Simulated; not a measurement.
Timings for Mg8In15S32: PBEsol and HSE06

The system is a supercell of composition Mg8In15S32 with a charge of −3 per cell. A run at the HSE06 level (55 atoms, 1×1×1 shifted k mesh) finished in 16 s, on one NVIDIA GB200 GPU and 8 threads of an Arm Neoverse V2. Every run below took under a minute.

Cell: 55 atoms, edges of 10.759 Å, angles of 90°, 22.64 Å³ per atom. Single point with forces, populations and analysis of states, computed with an electronic-structure code. Settings: plane waves to 420 eV with PAW; a 1×1×1 shifted k mesh; no spin polarisation; symmetry off. HSE06 took 16 s on one NVIDIA GB200 GPU and 8 threads of an Arm Neoverse V2. Result: gap 3.04 eV, largest force 0.110 eV/Å.

Starting cell: 55 atoms, edges of 10.759 Å, angles of 90°, 22.64 Å³ per atom. Its atoms' positions may differ from those above. Relaxation of the atoms, computed with an electronic-structure code. Further output: populations. Settings: plane waves to 420 eV with PAW; a 1×1×1 shifted k mesh; no spin polarisation; symmetry off. PBEsol took 6.6 s on one NVIDIA GB300 GPU and 8 threads of an Arm Neoverse V2. Result: gap 1.97 eV.

The HSE06 run was launched with:
    dft run in.yaml --threads 8 --pin off --max-ram 118750MiB --runs-dir r --events-out ev --progress --plain --backend cuda --devices 0, --max-vram 170GiB

Times are wall-clock times, each measured once on a shared host, where other jobs can slow it. Other jobs may have used the GPU too. The program was a development build of December 2026, and later builds may differ in speed. Gaps lie between the cell's highest filled and lowest empty level on the k mesh. Results belong to these settings; their convergence is not shown here.
